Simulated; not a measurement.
# CH2GeSi at 2 levels of theory: results, times and hardware

CH2GeSi (SMILES [CH2]1[Si]#[Ge]1) has 5 atoms, and is taken here as neutral and with spin multiplicity 3, which need not be its ground state. A run at the r²SCAN-D4/def2-SVP level (74 basis functions) needed 4.8 s, on 1 thread of an Arm Neoverse V2. Every run below took under ten seconds.

Neighbour distances: Ge–Si 2.39 Å, Ge–C 2.08 Å, Si–C 1.90 Å, C–H 1.09 Å. Single points, computed with an electronic-structure code. Settings: unrestricted. Each run used 1 thread of an Arm Neoverse V2.
- r²SCAN-D4 (def2-SVP, 74 functions; no search from other starts): 4.8 s; energy −2405.26569 hartree
- HF (STO-3G, 34 functions): 1.1 s; energy −2375.77551 hartree

No ratio is drawn from the two times, since the runs differ in settings.

The r²SCAN-D4/def2-SVP run was launched with `dft run input.yaml --threads 1 --pin off --max-ram 2610MiB --events-out events.jsonl --progress --plain --runs-dir runs`.

Each time is the wall time of a single run on a host shared with other jobs, which makes it rough. The program was a development build of December 2026, and later builds may differ in speed. Unless noted, its times include a search for a lower state from other starts. The results hold for the settings shown, and need not be converged.
